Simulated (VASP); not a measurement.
# LiCl: results and run times by method

The system is a periodic cell of composition LiCl. A run at the r²SCAN level (2 atoms, 4×4×4 k mesh) needed 82 s in VASP, with 1 MPI rank on an AMD EPYC (Zen 3). Every run below took under five minutes.

Cell: 2 atoms, edges of 3.635 Å, angles of 60°, 16.97 Å³ per atom. Single points with forces and stress, computed with VASP 6.6.1. Settings: a 4×4×4 k mesh; no spin polarisation.
- PBE (plane waves to 750 eV with PAW (Cl, Li_sv)): 6.9 s with 1 MPI rank on an Intel Xeon; gap 6.30 eV, pressure 0.2 GPa, largest force 0.012 eV/Å
- r²SCAN (plane waves to 830 eV with PAW (Cl, Li_sv); also fields on a grid): 82 s with 1 MPI rank on an AMD EPYC (Zen 3); gap 7.25 eV, pressure −0.9 GPa, largest force 0.013 eV/Å

No cost ratio is given, since the runs differ in hardware and settings. The time of r²SCAN includes a first step with PBE, which took 16 s.

Each step of the r²SCAN run was launched with `mpirun -np 1 vasp_std > vasp.out`.

Each time is the wall time of a single run on a host shared with other jobs, which makes it rough. Gaps are read on the k mesh, which can miss the band edges. Results belong to these settings; their convergence is not shown here.
